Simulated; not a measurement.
# CH3AuGe: results and run times by method

CH3AuGe (SMILES [CH3][Ge][Au]) has 6 atoms, and is taken here as neutral and with spin multiplicity 1. A run at the CCSD(T)/def2-TZVP level (137 basis functions) needed 58 s, on 2 threads of an Arm Neoverse V1. Every run below took under a minute.

Neighbour distances: Au–Ge 2.39 Å, Ge–C 1.99 Å, C–H 1.09 Å. Single points, computed with an electronic-structure code. Settings: core potential. Each run used 2 threads of an Arm Neoverse V1.

| Method | Basis | Energy (hartree) | Correlation energy (hartree) | HOMO–LUMO gap (eV) | Dipole (D) | Wall time | Notes |
| --- | --- | --- | --- | --- | --- | --- | --- |
| PBE0 | def2-TZVPD (161 functions) | −2252.35679 | – | 3.36 | 1.05 | 4.8 s | also forces |
| CCSD(T) | def2-TZVP (137 functions) | −2250.63806 | −0.85841 | – | – | 58 s | 10 frozen orbitals |

No cost ratio is given, since the runs differ in settings.

The CCSD(T)/def2-TZVP run was launched with `dft run input.yaml --threads 2 --pin off --max-ram 4350MiB --events-out events.jsonl --progress --plain --runs-dir runs`.

Times are wall-clock times, each measured once on a shared host, where other jobs can slow it. The times of the program are those of a development build of December 2026. Unless noted, its times include a search for a lower state from other starts. The results hold for the settings shown, and need not be converged.
